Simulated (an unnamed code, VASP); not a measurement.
# How long does HSE06 take for Li31F33?

The system is a supercell of composition Li31F33. A run at the HSE06 level (64 atoms, 1×1×1 shifted k mesh) finished in 14 s in the unnamed code, on one NVIDIA GB200 GPU and 8 threads of an Arm Neoverse V2.

Cell: 64 atoms, edges of 8.015 Å, angles of 90°, 8.05 Å³ per atom. Single point with forces, populations and analysis of states, run with the unnamed code. Settings: plane waves to 420 eV with PAW; a 1×1×1 shifted k mesh; spin-polarised; symmetry off. HSE06 took 14 s on one NVIDIA GB200 GPU and 8 threads of an Arm Neoverse V2. Result: gap 2.43 eV, largest force 0.296 eV/Å, net moment 2.00 μB.

Cell: 64 atoms, edges of 8.015 Å, angles of 90°, 8.05 Å³ per atom. Its atoms' positions may differ from those above. Single point with forces and stress, run with VASP 6.6.1. Settings: plane waves to 520 eV with PAW (F, Li_sv); a 1×1×1 shifted k mesh; no spin polarisation; symmetry off; PBEsol. Result: no gap, largest force 0.028 eV/Å.

The HSE06 run was launched with `dft run in.yaml --threads 8 --pin off --max-ram 118750MiB --runs-dir r --events-out ev --progress --plain --backend cuda --devices 0, --max-vram 170GiB`.

Each time is the wall time of a single run on a host shared with other jobs, which makes it rough. Other jobs may have used the GPU too. The unnamed code was a development build of December 2026, and later builds may differ in speed. With spin, its times can include a search for a lower state. Gaps lie between the cell's highest filled and lowest empty level on the k mesh. The 1×1×1 mesh is coarse, and a denser one would cost more. Results belong to these settings; their convergence is not shown here.
